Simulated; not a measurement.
# C4H9ClMg: results and run times by method

C4H9ClMg (SMILES CC[CH](C)[Mg][Cl]) has 15 atoms, and is taken here as neutral and with spin multiplicity 1. A run at the CCSD(T)/def2-SVP level (137 basis functions) took 49 s, on 2 threads of an Arm Neoverse V1.

Neighbour distances: Mg–Cl 2.23 Å, Mg–C 2.13 Å, C–C 1.53 to 1.54 Å, C–H 1.11 to 1.12 Å. Single points, computed with an electronic-structure code. Each run used 2 threads of an Arm Neoverse V1.

| Method | Basis | Energy (hartree) | Correlation energy (hartree) | Wall time | Notes |
| --- | --- | --- | --- | --- | --- |
| MP2 | def2-TZVPP (324 functions) | −817.04986 | −1.09861 | 13 s | 10 frozen orbitals |
| CCSD(T) | def2-SVP (137 functions) | −816.40465 | −0.84635 | 49 s | 10 frozen orbitals |

No cost ratio is given, since the runs differ in settings.

Another geometry was used too. Neighbour distances: Mg–Cl 2.18 Å, Mg–C 2.11 Å, C–C 1.52 Å, C–H 1.09 to 1.10 Å. Single point, run with an electronic-structure code. Settings: def2-SVP (137 functions); no search from other starts. r²SCAN-D4 took 4.2 s on 2 threads of an Arm Neoverse V1. Result: energy −817.68852 hartree.

The CCSD(T)/def2-SVP run was launched with `dft run input.yaml --threads 2 --pin off --max-ram 4350MiB --events-out events.jsonl --progress --plain --runs-dir runs`.

Each time is the wall time of a single run on a shared host, where other jobs can slow it. The program was a development build of December 2026, and later builds may differ in speed. Unless noted, its times include a search for a lower state from other starts. The results hold for the settings shown, and need not be converged.
